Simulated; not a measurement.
# SrTiSi2O7 at 2 levels of theory: results, times and hardware

The system is a periodic cell of composition SrTiSi2O7. A run at the r²SCAN level (22 atoms, 5×5×4 k mesh) needed 71 s, on 1 thread of an Intel Xeon Platinum 8488C (Sapphire Rapids). Every run below took under five minutes.

Cell: 22 atoms, space group Cmcm, edges of 7.828, 7.828 and 7.148 Å, angles of 90°, 90° and 139.6°, 12.92 Å³ per atom. Single points with forces, stress, populations and field gradients, run with an electronic-structure code. Settings: a 5×5×4 k mesh; no spin polarisation. Each run used 1 thread of an Intel Xeon Platinum 8488C (Sapphire Rapids).

| Method | Basis | Gap (eV) | Pressure (GPa) | Largest force (eV/Å) | Wall time |
| --- | --- | --- | --- | --- | --- |
| PBE | PAW, 420 eV | 3.69 | −0.5 | 0.421 | 39 s |
| r²SCAN | PAW, 500 eV | 4.14 | −5.4 | 0.709 | 71 s |

No cost ratio is given, since the runs differ in settings.

The r²SCAN run was launched with `dft run input.yaml --threads 1 --pin off --max-ram 2560MiB --backend cpu --events-out ev --progress --plain --runs-dir out`.

Times are wall-clock times, each measured once on a shared host, where other jobs can slow it. The times of the program are those of a development build of December 2026. Gaps are read on the k mesh, which can miss the band edges. The results hold for the settings shown, and need not be converged.
